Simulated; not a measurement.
C2H8MoN2: results and run times by method

C2H8MoN2 has 13 atoms, and is taken here as neutral and with spin multiplicity 3, which need not be its ground state. A run at the PBE0-D4/def2-TZVP level (212 basis functions) finished in 18 s, on 4 threads of an Arm Neoverse V2. Every run below took under five minutes.

Neighbour distances: Mo–N 1.74 Å, Mo–C 2.11 Å, N–H 1.02 Å, C–H 1.10 to 1.11 Å. Single points, computed with an electronic-structure code. Settings: unrestricted; core potential. Each one ran with 4 threads of an Arm Neoverse V2.

Method     Basis                        Energy (hartree)  Wall time  Notes
PBE-D4     def2-TZVP (212 functions)    −258.53551        4.9 s      no search from other starts; started from an earlier run
r²SCAN-D4  def2-TZVP (212 functions)    −258.66032        22 s       no search from other starts; started from an earlier run
PBE0-D4    def2-TZVP (212 functions)    −258.48074        18 s       no search from other starts
ωB97M-V    def2-mTZVPP (159 functions)  −258.47826        61 s

No ratio to PBE-D4/def2-TZVP is drawn for r²SCAN-D4/def2-TZVP, PBE0-D4/def2-TZVP or ωB97M-V/def2-mTZVPP, because of different settings or a start from an earlier run.

The PBE0-D4/def2-TZVP run was launched with:
    dft run in.yaml --threads 4 --pin off --events-out ev --progress --plain --max-ram 4787MiB

Each time is the wall time of a single run on a host shared with other jobs, which makes it rough. The program was a development build of December 2026, and later builds may differ in speed. Unless noted, its times include a search for a lower state from other starts. The results hold for the settings shown, and need not be converged.
